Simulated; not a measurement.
# How long does HSE06 take for Ti35O72?

The system is a supercell of composition Ti35O72. A run at the HSE06 level (107 atoms, 1×1×1 shifted k mesh) finished in 2.1 min, on one NVIDIA H100 GPU and 4 threads of an AMD EPYC 7R13 (Zen 3). Every run below took under five minutes.

Cell: 107 atoms, edges of 11.396, 11.396 and 11.091 Å, angles of 110°, 110° and 90°, 11.78 Å³ per atom. Single points with forces, run with an electronic-structure code. Settings: a 1×1×1 k mesh; no spin polarisation. Each one ran with one NVIDIA H100 GPU and 4 threads of an AMD EPYC 7R13 (Zen 3).

| Method | Basis | Gap (eV) | Largest force (eV/Å) | Wall time | Notes |
| --- | --- | --- | --- | --- | --- |
| PBE | PAW (an earlier set), 420 eV | none | 0.014 | 2.1 s | started from an earlier run |
| r²SCAN | PAW (an earlier set), 500 eV | none | 0.246 | 5.5 s |  |

No cost ratio is given, since the runs differ in settings.

Another structure of this composition: 107 atoms, edges of 11.311, 11.311 and 9.548 Å, angles of 90°, 11.42 Å³ per atom. Single point with forces, populations and analysis of states, run with an electronic-structure code. Settings: plane waves to 420 eV with PAW; a 1×1×1 shifted k mesh; no spin polarisation; symmetry off. HSE06 took 2.1 min on one NVIDIA H100 GPU and 4 threads of an AMD EPYC 7R13 (Zen 3). Result: gap 0.25 eV, largest force 0.704 eV/Å.

At one k point in this cell, the results of HSE06 may be off. The forces show that the atoms are well away from equilibrium.

The HSE06 run was launched with `dft run in.yaml --threads 4 --pin off --max-ram 61750MiB --runs-dir r --events-out ev --progress --plain --backend cuda --devices 0, --max-vram 37GiB`.

Times are wall-clock times, each measured once on a shared host, where other jobs can slow it. Other jobs may have used the GPU too. The times of the program are those of a development build of December 2026. Gaps lie between the cell's highest filled and lowest empty level on the k mesh. The 1×1×1 mesh is coarse, and a denser one would cost more. Results belong to these settings; their convergence is not shown here.
